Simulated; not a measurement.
How long does CCSD(T) take for SnSiCl2?

SnSiCl2 (SMILES Cl[Si](Cl)=[Sn]) has 4 atoms, and is taken here as neutral and with spin multiplicity 3, which need not be its ground state. A run at the CCSD(T)/def2-TZVP level (161 basis functions) took 3.3 min, on 2 threads of an Arm Neoverse V1. Every run below took under five minutes.

Neighbour distances: Sn–Si 2.55 Å, Si–Cl 2.08 Å. Single points, run with an electronic-structure code. Settings: unrestricted; core potential. Each one ran with 2 threads of an Arm Neoverse V1.

Method   Basis                       Energy (hartree)  Correlation energy (hartree)  Dipole (D)  Wall time  Notes
PBE0     def2-TZVPD (191 functions)  −1423.88611       –                             1.54        12 s       also forces
CCSD(T)  def2-TZVP (161 functions)   −1422.21634       −0.81720                      –           3.3 min    19 frozen orbitals

No cost ratio is given, since the runs differ in settings.

Another geometry was used too. Neighbour distances: Sn–Si 2.46 Å, Si–Cl 2.04 Å. Single point, computed with an electronic-structure code. Settings: def2-SVP (80 functions); unrestricted; no search from other starts; core potential. r²SCAN-D4 took 2.8 s on 2 threads of an Arm Neoverse V1. Result: energy −1423.87199 hartree.

The CCSD(T)/def2-TZVP run was launched with:
    dft run input.yaml --threads 2 --pin off --max-ram 4350MiB --events-out events.jsonl --progress --plain --runs-dir runs

Each time is the wall time of a single run on a shared host, where other jobs can slow it. The times of the program are those of a development build of December 2026. Unless noted, its times include a search for a lower state from other starts. Results belong to these settings; their convergence is not shown here.
